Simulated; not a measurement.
# What PBE and HSE06 cost for In2S3

The system is a crystal of composition In2S3. A run at the HSE06 level (10 atoms, 4×4×4 k mesh) took 2.1 min, on one NVIDIA H100 GPU and 2 threads of an AMD EPYC 7R13 (Zen 3). Every run below took under five minutes.

Cell: 10 atoms, space group R-3c, edges of 7.030 Å, angles of 56°, 22.30 Å³ per atom. Single points with forces, stress and bands on a path, computed with an electronic-structure code. Settings: no spin polarisation.

| Method | Basis | k mesh | Gap (eV) | Pressure (GPa) | Largest force (eV/Å) | Wall time | Hardware |
| --- | --- | --- | --- | --- | --- | --- | --- |
| PBE | PAW, 420 eV | 6×6×6 | 0.45 | 2.1 | 0.043 | 14 s | 2 threads, AMD EPYC 7R13 (Zen 3) |
| r²SCAN | PAW, 500 eV | 6×6×6 | 1.01 | 0.0 | 0.004 | 19 s | 2 threads, AMD EPYC 7R13 (Zen 3) |
| HSE06 | PAW, 420 eV | 4×4×4 | 1.46 | −0.6 | 0.031 | 2.1 min | 1 × NVIDIA H100 + 2 threads, AMD EPYC 7R13 (Zen 3) |
| PBE0 | PAW, 420 eV | 4×4×4 | 2.09 | −0.8 | 0.031 | 2.0 min | 1 × NVIDIA H100 + 2 threads, AMD EPYC 7R13 (Zen 3) |

No ratio to PBE is drawn for r²SCAN, HSE06 or PBE0, since the runs differ in hardware or settings.

Starting cell: 10 atoms, space group R-3c, edges of 7.094 Å, angles of 56°, 22.92 Å³ per atom. Relaxations of cell and atoms, run with an electronic-structure code. Settings: a 4×4×4 k mesh; no spin polarisation. Each run used 2 threads of an AMD EPYC 7R13 (Zen 3).

| Method | Basis | Relaxed volume (Å³/atom) | Gap (eV) | Wall time |
| --- | --- | --- | --- | --- |
| LDA | PAW, 420 eV | 21.41 | 0.55 | 20 s |
| r²SCAN | PAW, 500 eV | 22.30 | 1.07 | 39 s |

No cost ratio is given, since the runs differ in settings.

The r²SCAN (relaxation) run was launched with `dft run input.yaml --threads 2 --pin off --max-ram 20275MiB --backend cpu --events-out ev --progress --plain --runs-dir out`.

Times are wall-clock times, each measured once on a host shared with other jobs, which makes it rough. Other jobs may have used the GPU too. The program was a development build of December 2026, and later builds may differ in speed. Gaps are read on the k mesh, which can miss the band edges. The results hold for the settings shown, and need not be converged.
